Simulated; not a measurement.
# What PBEsol and HSE06 cost for Mg24GeF47

The system is a supercell of composition Mg24GeF47 with a charge of −3 per cell. A run at the HSE06 level (72 atoms, 1×1×1 shifted k mesh) finished in 14 s, on one NVIDIA GB200 GPU and 8 threads of an Arm Neoverse V2. Every run below took under a minute.

Cell: 72 atoms, edges of 9.277, 9.277 and 9.187 Å, angles of 90°, 10.98 Å³ per atom. Single point with forces, populations and analysis of states, computed with an electronic-structure code. Settings: plane waves to 420 eV with PAW; a 1×1×1 shifted k mesh; no spin polarisation; symmetry off. HSE06 took 14 s on one NVIDIA GB200 GPU and 8 threads of an Arm Neoverse V2. Result: gap 3.23 eV, largest force 0.123 eV/Å.

Starting cell: 72 atoms, edges of 9.277, 9.277 and 9.187 Å, angles of 90°, 10.98 Å³ per atom. Its atoms' positions may differ from those above. Relaxation of the atoms, computed with an electronic-structure code. Further output: populations. Settings: plane waves to 420 eV with PAW; a 1×1×1 shifted k mesh; no spin polarisation; symmetry off. PBEsol took 9.5 s on one NVIDIA GB200 GPU and 8 threads of an Arm Neoverse V2. Result: gap 2.12 eV.

The HSE06 run was launched with `dft run in.yaml --threads 8 --pin off --max-ram 118750MiB --runs-dir r --events-out ev --progress --plain --backend cuda --devices 0, --max-vram 170GiB`.

Times are wall-clock times, each measured once on a shared host, where other jobs can slow it. Other jobs may have used the GPU too. The program was a development build of December 2026, and later builds may differ in speed. Gaps lie between the cell's highest filled and lowest empty level on the k mesh. Results belong to these settings; their convergence is not shown here.
